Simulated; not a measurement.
# The cost of calculations on BeBr

BeBr has 2 atoms, and is taken here as neutral and with spin multiplicity 2. A run at the CCSD(T)/def2-QZVPP level (125 basis functions) finished in 13 s, on 1 thread of an Arm Neoverse V2. Every run below took under a minute.

Neighbour distances: Be–Br 2.42 Å. Single points, computed with an electronic-structure code. Settings: def2-QZVPP (125 functions). Each one ran with 1 thread of an Arm Neoverse V2.

| Method | Energy (hartree) | Correlation energy (hartree) | Wall time | Notes |
| --- | --- | --- | --- | --- |
| BLYP | −2588.95602 | – | 1.9 s | unrestricted |
| PBE | −2588.51284 | – | 1.9 s | unrestricted |
| B97M-V | −2588.48005 | – | 8.0 s | unrestricted |
| r²SCAN | −2588.90592 | – | 5.5 s | unrestricted |
| HF | −2587.10244 | – | 1.8 s | unrestricted |
| B3LYP | −2588.96601 | – | 2.6 s | unrestricted |
| PBE0 | −2588.60389 | – | 2.6 s | unrestricted |
| ωB97M-V | −2588.77047 | – | 9.5 s | unrestricted |
| B2PLYP | −2588.49645 | – | 4.8 s | 15 frozen orbitals; unrestricted |
| CCSD(T) | −2587.32803 | −0.22616 | 13 s | 15 frozen orbitals; restricted open-shell |

No ratio to PBE is drawn for the higher levels, because of different settings or searches for a lower state.

The CCSD(T) run was launched with `dft run in.yaml --threads 1 --pin off --events-out ev --progress --plain --max-ram 2393MiB`.

Each time is the wall time of a single run on a host shared with other jobs, which makes it rough. The times of the program are those of a development build of December 2026. Unless noted, its times include a search for a lower state from other starts. Results belong to these settings; their convergence is not shown here.
